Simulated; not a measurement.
# What PBE and CCSD(T) cost for W2O2

W2O2 has 4 atoms, and is taken here with a charge of +1 and with spin multiplicity 2. A run at the CCSD(T)/def2-TZVP level (142 basis functions) finished in 61 s, on 4 threads of an Arm Neoverse V2, building on an earlier run. Every run below took under five minutes.

Neighbour distances: W–W 2.26 Å, W–O 1.85 to 2.02 Å. Single points, run with an electronic-structure code. Settings: unrestricted; core potential. Each run used 4 threads of an Arm Neoverse V2.

| Method | Basis | Energy (hartree) | Correlation energy (hartree) | Wall time | Notes |
| --- | --- | --- | --- | --- | --- |
| PBE-D4 | def2-TZVP (142 functions) | −284.36329 | – | 2.5 s | no search from other starts; started from an earlier run |
| revPBE-D4 | def2-TZVP (142 functions) | −284.53863 | – | 2.6 s | no search from other starts; started from an earlier run |
| B97M-V | def2-TZVP (142 functions) | −284.35108 | – | 9.5 s | no search from other starts; started from an earlier run |
| r²SCAN-D4 | def2-TZVP (142 functions) | −284.41928 | – | 6.0 s | no search from other starts; started from an earlier run |
| HSE06-D4 | def2-TZVP (142 functions) | −284.21755 | – | 3.7 s | no search from other starts; started from an earlier run; also forces |
| PBE0-D4 | def2-TZVP (142 functions) | −284.22338 | – | 3.0 s | no search from other starts; started from an earlier run |
| PBE0-DH | def2-SVP (92 functions) | −283.84240 | – | 34 s | 2 frozen orbitals |
| RPA@PBE | def2-TZVP (142 functions) | −283.85995 | −1.71642 | 4.8 s | 2 frozen orbitals; no search from other starts; started from an earlier run |
| CCSD(T) | def2-TZVP (142 functions) | −283.47251 | −1.15603 | 61 s | 2 frozen orbitals; no search from other starts; started from an earlier run |

No ratio to PBE-D4/def2-TZVP is drawn for the higher levels, because of different settings or a start from an earlier run. ⟨S²⟩ of the unrestricted determinant reaches 3.04, against 0.75 for a pure spin state. The T1 diagnostic reaches 0.060, so coupled cluster is less dependable here than usual.

The CCSD(T)/def2-TZVP run was launched with `dft run in.yaml --threads 4 --pin off --events-out ev --progress --plain --max-ram 3916MiB`.

Each time is the wall time of a single run on a host shared with other jobs, which makes it rough. The program was a development build of December 2026, and later builds may differ in speed. Unless noted, its times include a search for a lower state from other starts. Results belong to these settings; their convergence is not shown here.
